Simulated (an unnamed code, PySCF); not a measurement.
# What r²SCAN cost for C5H3FO

C5H3FO (SMILES C#CC(=O)C(=C)F) has 10 atoms, and is taken here as neutral and with spin multiplicity 1.

Neighbour distances: C–F 1.34 Å, C–O 1.21 Å, C–C 1.20 to 1.49 Å, C–H 1.05 to 1.08 Å. Single points, run with the unnamed code. Each one ran with 2 threads of an Intel Xeon at 2.7 GHz.
- r²SCAN-D4 (def2-SVP, 113 functions; no search from other starts): 1.5 s; energy −366.81563 hartree
- HF (STO-3G, 38 functions): 0.25 s; energy −360.48086 hartree

No ratio is drawn from the two times, since the runs differ in settings.

Another geometry was used too. Neighbour distances: C–F 1.37 Å, C–O 1.21 Å, C–C 1.23 to 1.43 Å, C–H 1.08 to 1.16 Å. TDDFT calculation with polarisability, run with PySCF 2.14.0 (with in-house routines). Settings: def2-SVPD (170 functions); density fitting; CAM-B3LYP (5 singlets and 2 triplets). Result: lowest singlet excitation 2.66 eV, HOMO–LUMO gap 7.06 eV.

The r²SCAN-D4/def2-SVP run was launched with `dft run input.yaml --threads 2 --pin off --max-ram 4350MiB --events-out events.jsonl --progress --plain --runs-dir runs`.

Times are wall-clock times, each measured once on a host shared with other jobs, which makes it rough. The unnamed code was a development build of December 2026, and later builds may differ in speed. Unless noted, its times include a search for a lower state from other starts. Results belong to these settings; their convergence is not shown here.
